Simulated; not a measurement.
# How long does r²SCAN take for C2H6MgSn?

C2H6MgSn has 10 atoms, and is taken here as neutral and with spin multiplicity 1. A run at the r²SCAN-D4/def2-SVP level (102 basis functions) needed 1.7 s, on 2 threads of an Intel Xeon at 2.7 GHz. Every run below took under ten seconds.

Neighbour distances include: Sn–C 2.24 Å, Mg–C 2.62 Å, C–C 1.33 Å, Sn–H 1.82 Å. Single points, computed with an electronic-structure code. Hardware for each run: 2 threads of an Intel Xeon at 2.7 GHz.
- r²SCAN-D4 (def2-SVP, 102 functions; no search from other starts; core potential): 1.7 s; energy −493.95353 hartree
- HF (STO-3G, 52 functions): 0.92 s; energy −6238.54428 hartree

No cost ratio is given, since the runs differ in settings.

The r²SCAN-D4/def2-SVP run was launched with `dft run input.yaml --threads 2 --pin off --max-ram 4350MiB --events-out events.jsonl --progress --plain --runs-dir runs`.

Each time is the wall time of a single run on a shared host, where other jobs can slow it. The times of the program are those of a development build of December 2026. Unless noted, its times include a search for a lower state from other starts. Results belong to these settings; their convergence is not shown here.
